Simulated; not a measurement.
# C3H6BClO at 2 levels of theory: results, times and hardware

C3H6BClO has 12 atoms, and is taken here with a charge of +1 and with spin multiplicity 2. A run at the PBE0-D3(BJ)/def2-TZVPP level (281 basis functions) needed 12 s, on 4 threads of an Arm Neoverse V2. Every run below took under a minute.

Neighbour distances include: C–Cl 1.86 Å, B–Cl 2.09 Å, C–O 1.20 Å, C–C 1.50 Å. Single points with forces, run with an electronic-structure code. Settings: unrestricted. Each run used 4 threads of an Arm Neoverse V2.

| Method | Basis | Energy (hartree) | Wall time |
| --- | --- | --- | --- |
| PBE0-D3(BJ) | def2-TZVPP (281 functions) | −677.50386 | 12 s |
| r²SCANh-D3(BJ) | def2-SVP (118 functions) | −677.33590 | 7.0 s |

No cost ratio is given, since the runs differ in settings.

The PBE0-D3(BJ)/def2-TZVPP run was launched with `dft run in.yaml --threads 4 --pin off --events-out ev --progress --plain --max-ram 10444MiB`.

Times are wall-clock times, each measured once on a shared host, where other jobs can slow it. The times of the program are those of a development build of December 2026. Unless noted, its times include a search for a lower state from other starts. Results belong to these settings; their convergence is not shown here.
